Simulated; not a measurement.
# How long does r²SCAN take for C4H9FN2Si?

C4H9FN2Si (SMILES C=C(F)[SiH]1NCCN1) has 17 atoms, and is taken here as neutral and with spin multiplicity 1. A run at the r²SCAN-D4/def2-SVP level (161 basis functions) needed 1.9 s, on 4 threads of an Arm Neoverse V2. Every run below took under ten seconds.

Neighbour distances include: Si–N 1.72 Å, Si–C 1.90 Å, C–F 1.36 Å, C–N 1.45 Å. Single points, computed with an electronic-structure code. Each one ran with 4 threads of an Arm Neoverse V2.

| Method | Basis | Energy (hartree) | Wall time | Notes |
| --- | --- | --- | --- | --- |
| r²SCAN-D4 | def2-SVP (161 functions) | −656.09839 | 1.9 s | no search from other starts |
| HF | STO-3G (53 functions) | −645.99796 | 0.20 s |  |

No cost ratio is given, since the runs differ in settings.

The r²SCAN-D4/def2-SVP run was launched with `dft run input.yaml --threads 4 --pin off --max-ram 7830MiB --events-out events.jsonl --progress --plain --runs-dir runs`.

Each time is the wall time of a single run on a shared host, where other jobs can slow it. The times of the program are those of a development build of December 2026. Unless noted, its times include a search for a lower state from other starts. Results belong to these settings; their convergence is not shown here.
